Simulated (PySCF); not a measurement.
# The cost of calculations on C6H13N

C6H13N (SMILES CC(C)=CCCN) has 20 atoms, and is taken here as neutral and with spin multiplicity 1. An NMR calculation at the PBE0/pcSseg-1 level (184 basis functions) finished in 25 s in PySCF, on 1 thread of an Arm Neoverse V1. Every run below took under a minute.

Neighbour distances: C–N 1.45 Å, C–C 1.33 to 1.53 Å, N–H 1.01 to 1.02 Å, C–H 1.08 to 1.10 Å. NMR calculations with field gradients, run with PySCF 2.14.0 (with in-house routines). Settings: pcSseg-1 (184 functions); density fitting. Each run used 1 thread of an Arm Neoverse V1.

| Method | Mean C shielding (ppm) | Mean H shielding (ppm) | HOMO–LUMO gap (eV) | Wall time | Notes |
| --- | --- | --- | --- | --- | --- |
| PBE | 114.6 | 29.49 | 4.89 | 41 s | also a triplet excitation |
| PBE0 | 119.5 | 29.61 | 7.37 | 25 s |  |

No cost ratio is given, since the runs differ in settings.

Times are wall-clock times, each measured once on a host shared with other jobs, which makes it rough. The results hold for the settings shown, and need not be converged.
